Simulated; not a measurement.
BSiH3BrF at 2 levels of theory: results, times and hardware

BSiH3BrF has 7 atoms, and is taken here with a charge of +1 and with spin multiplicity 2. A run at the PBE-QIDH/def2-TZVPP level (194 basis functions) finished in 19 s, on 2 threads of an Intel Xeon 6975P-C (Granite Rapids). Every run below took under a minute.

Neighbour distances: B–Br 1.92 Å, B–Si 2.03 Å, B–F 1.31 Å, Si–H 1.49 Å. Single point, computed with an electronic-structure code. Settings: ANO-RCC-VTZP (179 functions); unrestricted. ωB97X-V took 31 s on 2 threads of an Intel Xeon 6975P-C (Granite Rapids). Result: energy −3022.43706 hartree.

Another geometry was used too. Neighbour distances: B–Br 1.95 Å, B–Si 2.04 Å, B–F 1.27 Å, Si–H 1.42 to 1.60 Å. The geometry need not be a minimum. Single point, run with an electronic-structure code. Settings: def2-TZVPP (194 functions); unrestricted. PBE-QIDH (16 frozen orbitals) took 19 s on 2 threads of an Intel Xeon 6975P-C (Granite Rapids). Result: energy −2988.91250 hartree.

The PBE-QIDH/def2-TZVPP run was launched with:
    dft run in.yaml --threads 2 --pin off --events-out ev --progress --plain --max-ram 4352MiB

Each time is the wall time of a single run on a shared host, where other jobs can slow it. The times of the program are those of a development build of December 2026. Unless noted, its times include a search for a lower state from other starts. The results hold for the settings shown, and need not be converged.
